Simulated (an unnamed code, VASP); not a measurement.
# Timings for Mg23SbF47: PBEsol and HSE06

The system is a supercell of composition Mg23SbF47. A run at the HSE06 level (71 atoms, 1×1×1 shifted k mesh) needed 28 s in the unnamed code, on one NVIDIA GB300 GPU and 8 threads of an Arm Neoverse V2.

Cell: 71 atoms, edges of 9.277, 9.277 and 9.187 Å, angles of 90°, 11.14 Å³ per atom. Single point with forces, populations and analysis of states, run with the unnamed code. Settings: plane waves to 420 eV with PAW; a 1×1×1 shifted k mesh; no spin polarisation; symmetry off. HSE06 took 28 s on one NVIDIA GB300 GPU and 8 threads of an Arm Neoverse V2. Result: gap 3.22 eV, largest force 0.176 eV/Å.

The cell is the same as above. Single point with forces and stress, run with VASP 6.6.1. Settings: plane waves to 520 eV with PAW (F, Mg, Sb); a 1×1×1 shifted k mesh; no spin polarisation; symmetry off; PBEsol. Result: gap 2.00 eV, pressure 1.3 GPa, largest force 0.085 eV/Å.

The HSE06 run was launched with `dft run in.yaml --threads 8 --pin off --max-ram 118750MiB --runs-dir r --events-out ev --progress --plain --backend cuda --devices 0,`.

Times are wall-clock times, each measured once on a shared host, where other jobs can slow it. Other jobs may have used the GPU too. The unnamed code was a development build of December 2026, and later builds may differ in speed. Gaps lie between the cell's highest filled and lowest empty level on the k mesh. The results hold for the settings shown, and need not be converged.
